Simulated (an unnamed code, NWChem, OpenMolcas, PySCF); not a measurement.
What PBE and CCSD(T) cost for C2H7BO

C2H7BO (SMILES CCBO) has 11 atoms, and is taken here as neutral and with spin multiplicity 1. A run at the CCSD(T)/def2-SVP level (91 basis functions) took 29 s in the unnamed code, on 1 thread of an Arm Neoverse V1.

Neighbour distances include: B–O 1.35 Å, C–C 1.53 Å, B–C 1.57 Å, O–H 0.96 Å. Single points, computed with the unnamed code. Settings: def2-SVP (91 functions). Each run used 1 thread of an Arm Neoverse V1.

Method   Energy (hartree)  Correlation energy (hartree)  HOMO–LUMO gap (eV)  Wall time  Notes
BLYP     −180.32324        –                             6.11                6.9 s
PBE      −180.16836        –                             6.04                6.9 s
r²SCAN   −180.30174        –                             6.76                13 s
HF       −179.27841        –                             15.83               3.3 s
B3LYP    −180.42194        –                             8.10                7.5 s
HSE06    −180.18736        –                             7.76                8.1 s
PBE0     −180.19782        –                             8.55                7.5 s
B2PLYP   −180.21626        –                             –                   11 s       4 frozen orbitals
MP2      −179.84117        −0.56277                      –                   3.6 s      4 frozen orbitals
RPA@PBE  −180.17960        −0.93067                      –                   13 s       4 frozen orbitals
CCSD(T)  −179.90359        −0.62518                      –                   29 s       4 frozen orbitals

On like hardware and at like settings, B2PLYP took about 1.6 times as long as PBE, MP2 about 0.52 times and RPA@PBE about 1.9 times. A ratio under one can come from fewer iterations or a quieter host. No ratio to PBE is drawn for CCSD(T), since the runs differ in settings. MP2 gives 90 % of the correlation energy of CCSD(T).

The geometry is the same as above. Single points, computed with PySCF 2.14.0. Settings: def2-SVP (91 functions). Each one ran with 1 thread of an Intel Xeon at 2.7 GHz.

Method   Energy (hartree)  Correlation energy (hartree)  HOMO–LUMO gap (eV)  Dipole (D)  Notes
PBE      −180.16836        –                             6.04                1.90
r²SCAN   −180.30174        –                             6.76                1.92
B3LYP    −180.42194        –                             8.10                1.89
B2PLYP   −180.21626        –                             –                   –           4 frozen orbitals
CCSD(T)  −179.90359        −0.62518                      –                   –           4 frozen orbitals

The geometry is the same as above. Single points, computed with OpenMolcas 26.06. Settings: def2-SVP (91 functions). Each run used 1 thread of an Intel Xeon 6975P-C (Granite Rapids).

Method   Energy (hartree)  Correlation energy (hartree)  HOMO–LUMO gap (eV)  Dipole (D)  Notes
PBE      −180.16836        –                             6.04                1.90        also forces
r²SCAN   −180.30174        –                             6.76                1.92        also forces
HF       −179.27841        –                             15.83               1.95        also forces
PBE0     −180.19782        –                             8.55                1.92        also forces
B2PLYP   −180.21626        –                             –                   –           4 frozen orbitals
MP2      −179.84117        −0.56277                      –                   –           4 frozen orbitals
CCSD(T)  −179.90359        −0.62518                      –                   –           4 frozen orbitals

MP2 gives 90 % of the correlation energy of CCSD(T).

The geometry is the same as above. Single points, run with NWChem 7.3.0. Settings: def2-SVP (91 functions). Hardware for each run: 1 thread of an Intel Xeon Platinum 8488C (Sapphire Rapids).

Method   Energy (hartree)  Correlation energy (hartree)  HOMO–LUMO gap (eV)  Dipole (D)  Notes
PBE      −180.16836        –                             6.04                1.90        also forces
HF       −179.27841        –                             15.83               1.95        also forces
PBE0     −180.19782        –                             –                   –           also forces
MP2      −179.84117        −0.56277                      –                   –           4 frozen orbitals; also forces
CCSD(T)  −179.90359        −0.62518                      –                   –           4 frozen orbitals

At the same numerical settings on the same kind of machine, PBE0 took about as long as PBE. No ratio to PBE is drawn for MP2 or CCSD(T), since the runs differ in settings. MP2 gives 90 % of the correlation energy of CCSD(T).

The CCSD(T) (unnamed code) run was launched with:
    dft run run.yaml --threads 1 --pin off --max-ram 3480MiB --events-out events.jsonl --progress --plain --runs-dir runs

Each time is the wall time of a single run on a host shared with other jobs, which makes it rough. The times of the unnamed code are those of a development build of December 2026. Unless noted, its times include a search for a lower state from other starts. The results hold for the settings shown, and need not be converged.
